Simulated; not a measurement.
GaSb at 2 levels of theory: results, times and hardware

The system is a crystal of composition GaSb. A run at the r²SCAN level (4 atoms, 12×12×6 k mesh) finished in 33 s, on 1 thread of an Intel Xeon 6975P-C (Granite Rapids). Every run below took under five minutes.

Starting cell: 8 atoms, space group Pnma, edges of 6.265, 3.654 and 6.962 Å, angles of 90°, 19.92 Å³ per atom. Relaxation of cell and atoms, computed with an electronic-structure code. Settings: plane waves to 420 eV with PAW; a 3×4×3 k mesh; no spin polarisation. PBE took 75 s on 1 thread of an Intel Xeon 6975P-C (Granite Rapids). Result: relaxed volume 24.07 Å³/atom, no gap.

Another cell: 4 atoms, space group Cmcm, edges of 4.181, 4.181 and 7.783 Å, angles of 90°, 90° and 134.8°, 24.11 Å³ per atom. Single point with forces and stress, computed with an electronic-structure code. Settings: plane waves to 500 eV with PAW; a 12×12×6 k mesh; no spin polarisation. r²SCAN took 33 s on 1 thread of an Intel Xeon 6975P-C (Granite Rapids). Result: no gap, pressure −1.7 GPa, largest force 0.023 eV/Å.

The r²SCAN run was launched with:
    dft run input.yaml --threads 1 --pin off --max-ram 2560MiB --backend cpu --events-out ev --progress --plain --runs-dir out

Times are wall-clock times, each measured once on a shared host, where other jobs can slow it. The program was a development build of December 2026, and later builds may differ in speed. The results hold for the settings shown, and need not be converged.
